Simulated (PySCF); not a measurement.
# Timings for C5H13AsGe: ωB97X-D and PBE0

C5H13AsGe (SMILES C[AsH][GeH2][CH]1CCC1) has 20 atoms, and is taken here as neutral and with spin multiplicity 1. An NMR calculation at the PBE0/pcSseg-1 level (232 basis functions) finished in 48 s in PySCF, on 1 thread of an Intel Xeon Platinum 8581C (Emerald Rapids).

Neighbour distances include: Ge–As 2.42 Å, C–As 1.98 Å, Ge–C 1.96 Å, C–C 1.54 to 1.55 Å. NMR calculations, computed with PySCF 2.14.0 (with in-house routines). Settings: pcSseg-1 (232 functions); density fitting. Hardware for each run: 1 thread of an Intel Xeon Platinum 8581C (Emerald Rapids).
- PBE0 (also field gradients): 48 s; mean C shielding 164.5 ppm, mean H shielding 29.09 ppm, HOMO–LUMO gap 7.00 eV
- ωB97X-D: 55 s; mean C shielding 165.8 ppm, mean H shielding 29.28 ppm, HOMO–LUMO gap 10.45 eV

No cost ratio is given, since the runs differ in settings.

Each time is the wall time of a single run on a host shared with other jobs, which makes it rough. Results belong to these settings; their convergence is not shown here.
